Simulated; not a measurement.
# How long does CCSD(T) take for C2H3FGeO?

C2H3FGeO has 8 atoms, and is taken here as neutral and with spin multiplicity 1. A run at the CCSD(T)/def2-TZVPP level (214 basis functions) needed 2.8 min, on 4 threads of an Arm Neoverse V1. Every run below took under five minutes.

Neighbour distances include: Ge–C 1.94 Å, C–F 1.32 Å, C–O 1.21 Å, C–C 1.37 Å. Single points, run with an electronic-structure code. Each one ran with 4 threads of an Arm Neoverse V1.

| Method | Basis | Energy (hartree) | Correlation energy (hartree) | HOMO–LUMO gap (eV) | Dipole (D) | Wall time | Notes |
| --- | --- | --- | --- | --- | --- | --- | --- |
| PBE-D4 | def2-TZVPP (214 functions) | −2329.48223 | – | 1.25 | 2.65 | 2.2 s | also forces |
| r²SCAN-D4 | def2-TZVPP (214 functions) | −2329.92862 | – | 1.72 | 2.80 | 4.2 s | also forces |
| B3LYP-D4 | def2-TZVPP (214 functions) | −2330.11358 | – | 3.19 | 2.95 | 3.9 s | also forces |
| PBE0-D4 | def2-TZVPP (214 functions) | −2329.52586 | – | 3.58 | – | 2.8 s |  |
| ωB97X-V | def2-TZVPP (214 functions) | −2329.77794 | – | 8.31 | – | 7.0 s |  |
| B2PLYP | def2-TZVPP (214 functions) | −2329.51743 | – | – | – | 5.5 s | 13 frozen orbitals |
| MP2 | def2-QZVPP (407 functions) | −2328.51753 | −1.34386 | – | – | 25 s | 13 frozen orbitals |
| CCSD(T) | def2-TZVPP (214 functions) | −2328.20771 | −1.08725 | – | – | 2.8 min | 13 frozen orbitals |

At the same numerical settings on the same kind of machine, r²SCAN-D4/def2-TZVPP took about 1.9 times as long as PBE-D4/def2-TZVPP, and B3LYP-D4/def2-TZVPP about 1.8 times. No ratio to PBE-D4/def2-TZVPP is drawn for the other higher levels, since the runs differ in settings.

The CCSD(T)/def2-TZVPP run was launched with `dft run in.yaml --threads 4 --pin off --events-out ev --progress --plain --max-ram 10444MiB`.

Each time is the wall time of a single run on a shared host, where other jobs can slow it. The times of the program are those of a development build of December 2026. Unless noted, its times include a search for a lower state from other starts. Results belong to these settings; their convergence is not shown here.
